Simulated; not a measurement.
# Timings for AlH5SeO3: r²SCAN, CCSD(T) and more

AlH5SeO3 (SMILES O[SeH+][AlH-]([OH])[OH]) has 10 atoms, and is taken here as neutral and with spin multiplicity 1. A run at the CCSD(T)/def2-SVP level (117 basis functions) needed 23 s, on 2 threads of an Arm Neoverse V2. Every run below took under a minute.

Neighbour distances include: Al–Se 2.63 Å, Se–O 1.78 Å, Al–O 1.71 to 1.72 Å, Se–H 1.48 Å. Single points, computed with an electronic-structure code. Each one ran with 2 threads of an Arm Neoverse V2.
- MP2 (def2-TZVPP, 253 functions; 17 frozen orbitals): 8.7 s; energy −2870.56929 hartree, correlation energy −1.10471 hartree
- CCSD(T) (def2-SVP, 117 functions; 17 frozen orbitals): 23 s; energy −2869.71101 hartree, correlation energy −0.93184 hartree

No cost ratio is given, since the runs differ in settings.

Another geometry was used too. Neighbour distances include: Al–Se 2.59 Å, Se–O 1.82 Å, Al–O 1.64 to 1.65 Å, Se–H 1.45 Å. Single point, run with an electronic-structure code. Settings: def2-SVP (117 functions); no search from other starts. r²SCAN-D4 took 2.8 s on 2 threads of an Arm Neoverse V2. Result: energy −2872.03046 hartree, HOMO–LUMO gap 3.90 eV.

The CCSD(T)/def2-SVP run was launched with `dft run input.yaml --threads 2 --pin off --max-ram 5220MiB --events-out events.jsonl --progress --plain --runs-dir runs`.

Each time is the wall time of a single run on a host shared with other jobs, which makes it rough. The times of the program are those of a development build of December 2026. Unless noted, its times include a search for a lower state from other starts. Results belong to these settings; their convergence is not shown here.
